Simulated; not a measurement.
# How long does HSE06 take for BeTe?

The system is a slab of composition BeTe. A run at the HSE06 level (2 atoms, 6×6×1 k mesh) took 64 s, on 4 threads of an Intel Xeon Platinum 8259CL (Cascade Lake). Every run below took under five minutes.

Cell: 2 atoms, edges of 4.023, 4.023 and 24.600 Å, angles of 90°, 90° and 120°. Single points with forces and stress, computed with an electronic-structure code. Settings: no spin polarisation.

| Method | Basis | k mesh | Gap (eV) | Wall time | Hardware | Notes |
| --- | --- | --- | --- | --- | --- | --- |
| PBE | PAW, 420 eV | 6×6×1 | 3.05 | 2.4 s | 4 threads, Intel Xeon Platinum 8259CL (Cascade Lake) |  |
| r²SCAN | PAW, 500 eV | 12×12×1 | 3.59 | 9.8 s | 4 threads, Arm Neoverse V2 | also bands on a path and fields on a grid |
| HSE06 | PAW, 420 eV | 6×6×1 | 3.93 | 64 s | 4 threads, Intel Xeon Platinum 8259CL (Cascade Lake) |  |
| PBE0 | PAW, 420 eV | 6×6×1 | 4.64 | 41 s | 1 × NVIDIA H100 + 2 threads, AMD EPYC 7R13 (Zen 3) | also bands on a path and fields on a grid |

On like hardware and at like settings, HSE06 took about 27 times as long as PBE. No ratio to PBE is drawn for r²SCAN or PBE0, since the runs differ in hardware and settings. The gap is 0.88 eV wider with HSE06 than with PBE.

Another structure of this composition, at the start: 2 atoms, edges of 4.028, 4.028 and 24.600 Å, angles of 90°, 90° and 120°. Relaxations of the atoms and part of the cell, run with an electronic-structure code. Settings: a 6×6×1 k mesh; no spin polarisation. Each run used one NVIDIA H100 GPU and 2 threads of an AMD EPYC 7R13 (Zen 3).

| Method | Basis | Gap (eV) | Wall time |
| --- | --- | --- | --- |
| PBEsol | PAW, 420 eV | 3.03 | 25 s |
| r²SCAN | PAW, 500 eV | 3.59 | 18 s |

No ratio is drawn from the two times, since the runs differ in settings.

Starting cell: 2 atoms, edges of 4.023, 4.023 and 24.600 Å, angles of 90°, 90° and 120°. Relaxation of the atoms and part of the cell, run with an electronic-structure code. Settings: plane waves to 420 eV with PAW; a 6×6×1 k mesh; no spin polarisation. HSE06 took 95 s on one NVIDIA H100 GPU and 2 threads of an AMD EPYC 7R13 (Zen 3). Result: gap 3.93 eV.

The HSE06 (single point) run was launched with `dft run input.yaml --threads 4 --pin off --max-ram 4608MiB --backend cpu --events-out ev --progress --plain --runs-dir out`.

Each time is the wall time of a single run on a host shared with other jobs, which makes it rough. Other jobs may have used the GPU too. The times of the program are those of a development build of December 2026. Gaps lie between the cell's highest filled and lowest empty level on the k mesh. The results hold for the settings shown, and need not be converged.
